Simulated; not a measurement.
What PBE and CCSD(T) cost for Li2H

Li2H has 3 atoms, and is taken here with a charge of +1 and with spin multiplicity 1. A run at the CCSD(T)/def2-TZVPP level (52 basis functions) took 0.15 s, on 4 threads of an Intel Xeon 6975P-C (Granite Rapids), building on an earlier run. Every run below took under ten seconds.

Neighbour distances: Li–Li 2.60 Å, Li–H 1.70 Å. Single points, run with an electronic-structure code. Each run used 4 threads of an Intel Xeon 6975P-C (Granite Rapids).

Method     Basis                      Energy (hartree)  Correlation energy (hartree)  HOMO–LUMO gap (eV)  Wall time  Notes
PBE-D4     def2-TZVP (34 functions)   −15.37146         –                             4.68                0.10 s     no search from other starts; started from an earlier run
r²SCAN-D4  def2-TZVP (34 functions)   −15.41337         –                             5.83                0.25 s     no search from other starts; started from an earlier run
PBE0-D4    def2-TZVP (34 functions)   −15.38252         –                             6.50                0.10 s
CCSD(T)    def2-TZVPP (52 functions)  −15.39679         −0.10529                      –                   0.15 s     no frozen orbitals; no search from other starts; started from an earlier run

No ratio to PBE-D4/def2-TZVP is drawn for r²SCAN-D4/def2-TZVP, PBE0-D4/def2-TZVP or CCSD(T)/def2-TZVPP, because of different settings or a start from an earlier run.

The CCSD(T)/def2-TZVPP run was launched with:
    dft run in.yaml --threads 4 --pin off --events-out ev --progress --plain --max-ram 3916MiB

Each time is the wall time of a single run on a host shared with other jobs, which makes it rough. The times of the program are those of a development build of December 2026. Unless noted, its times include a search for a lower state from other starts. Results belong to these settings; their convergence is not shown here.
